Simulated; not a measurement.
# Timings for C4W4: PBE, MP2 and more

C4W4 has 8 atoms, and is taken here as neutral and with spin multiplicity 1. A run at the MP2/def2-TZVP level (284 basis functions) took 63 s, on 4 threads of an Arm Neoverse V1, building on an earlier run.

Neighbour distances: W–W 2.36 to 3.40 Å, W–C 1.96 to 2.85 Å, C–C 1.37 to 1.54 Å. Single points, run with an electronic-structure code. Settings: def2-TZVP (284 functions); no search from other starts; core potential; started from an earlier run. Each one ran with 4 threads of an Arm Neoverse V1.

| Method | Energy (hartree) | Correlation energy (hartree) | HOMO–LUMO gap (eV) | Dipole (D) | Wall time | Notes |
| --- | --- | --- | --- | --- | --- | --- |
| LDA | −418.93136 | – | 0.71 | – | 4.4 s |  |
| PBE-D4 | −420.69020 | – | 0.73 | 2.35 | 10 s | also forces |
| r²SCAN-D4 | −420.70337 | – | 0.87 | – | 19 s |  |
| B3LYP-D4 | −420.69424 | – | 1.69 | – | 15 s |  |
| PBE0-D4 | −420.40827 | – | 1.99 | – | 22 s |  |
| MP2 | −419.32022 | −2.78606 | – | – | 63 s | 4 frozen orbitals |

No ratio to PBE-D4 is drawn for the higher levels, since the runs differ in settings.

The MP2 run was launched with `dft run in.yaml --threads 4 --pin off --events-out ev --progress --plain --max-ram 4787MiB`.

Each time is the wall time of a single run on a shared host, where other jobs can slow it. The program was a development build of December 2026, and later builds may differ in speed. The results hold for the settings shown, and need not be converged.
